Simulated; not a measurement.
# The cost of calculations on Co3Ga

The system is a crystal of composition Co3Ga. A run at the r²SCAN level (8 atoms, 9×9×8 k mesh) took 9.0 min, on 2 threads of an Arm Neoverse N1. Every run below took under ten minutes.

Cell: 8 atoms, space group P6_3/mmc, edges of 5.086, 5.086 and 4.111 Å, angles of 90°, 90° and 120°, 11.51 Å³ per atom. Single points with forces, stress and populations, computed with an electronic-structure code. Settings: spin-polarised.

| Method | Basis | k mesh | Gap (eV) | Pressure (GPa) | Largest force (eV/Å) | Net moment (μB) | Wall time | Hardware | Notes |
| --- | --- | --- | --- | --- | --- | --- | --- | --- | --- |
| PBE | PAW, 420 eV | 6×6×4 | none | 0.4 | 0.051 | 8.07 | 31 s | 1 thread, AMD EPYC 7R43 (Zen 3) |  |
| r²SCAN | PAW, 500 eV | 9×9×8 | none | −1.0 | 0.067 | 10.20 | 9.0 min | 2 threads, Arm Neoverse N1 | also Bader charges and fields on a grid |

No ratio is drawn from the two times, since the runs differ in hardware and settings.

The r²SCAN run was launched with `dft run input.yaml --threads 2 --pin off --max-ram 4096MiB --backend cpu --events-out ev --progress --plain --runs-dir out`.

Each time is the wall time of a single run on a shared host, where other jobs can slow it. The program was a development build of December 2026, and later builds may differ in speed. With spin, its times can include a search for a lower state. The results hold for the settings shown, and need not be converged.
